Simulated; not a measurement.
# The cost of calculations on B6As6

B6As6 has 12 atoms, and is taken here as neutral and with spin multiplicity 3, which need not be its ground state. A run at the PBE0-D4/def2-TZVP level (474 basis functions) finished in 16 s, on one NVIDIA H100 GPU and 2 threads of an AMD EPYC 7R13 (Zen 3). Every run below took under a minute.

Neighbour distances: As–As 2.47 to 2.48 Å, B–As 2.01 to 2.34 Å, B–B 1.75 to 2.05 Å. Single points, run with an electronic-structure code. Settings: def2-TZVP (474 functions); unrestricted; no search from other starts; density fitting. Hardware for each run: one NVIDIA H100 GPU and 2 threads of an AMD EPYC 7R13 (Zen 3).
- PBE-D4 (started from an earlier run): 12 s; energy −13562.26022 hartree
- PBE0-D4: 16 s; energy −13562.64537 hartree

No ratio is drawn from the two times, since the runs differ in settings.

The PBE0-D4 run was launched with `dft run in.yaml --threads 2 --pin off --events-out ev --progress --plain --max-ram 32768MiB --backend cuda --devices 0, --max-vram 18GiB`.

Each time is the wall time of a single run on a host shared with other jobs, which makes it rough. Other jobs may have used the GPU too. The times of the program are those of a development build of December 2026. Results belong to these settings; their convergence is not shown here.
